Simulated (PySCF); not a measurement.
# What ωB97X-D and PBE0 cost for C3H7FOSi

C3H7FOSi (SMILES C=C(CF)[SiH2]O) has 13 atoms, and is taken here as neutral and with spin multiplicity 1. An NMR calculation at the PBE0/pcSseg-1 level (144 basis functions) needed 12 s in PySCF, on 1 thread of an Arm Neoverse V1.

Neighbour distances include: Si–O 1.66 Å, Si–C 1.88 Å, C–F 1.39 Å, C–C 1.34 to 1.50 Å. NMR calculations, run with PySCF 2.14.0 (with in-house routines). Settings: density fitting. Each run used 1 thread of an Arm Neoverse V1.
- PBE0 (pcSseg-1, 144 functions; also field gradients): 12 s; mean C shielding 56.8 ppm, mean H shielding 26.44 ppm, HOMO–LUMO gap 7.27 eV
- ωB97X-D (pcSseg-2, 321 functions): 59 s; mean C shielding 52.5 ppm, mean H shielding 26.50 ppm, HOMO–LUMO gap 10.82 eV

No ratio is drawn from the two times, since the runs differ in settings.

Times are wall-clock times, each measured once on a shared host, where other jobs can slow it. The results hold for the settings shown, and need not be converged.
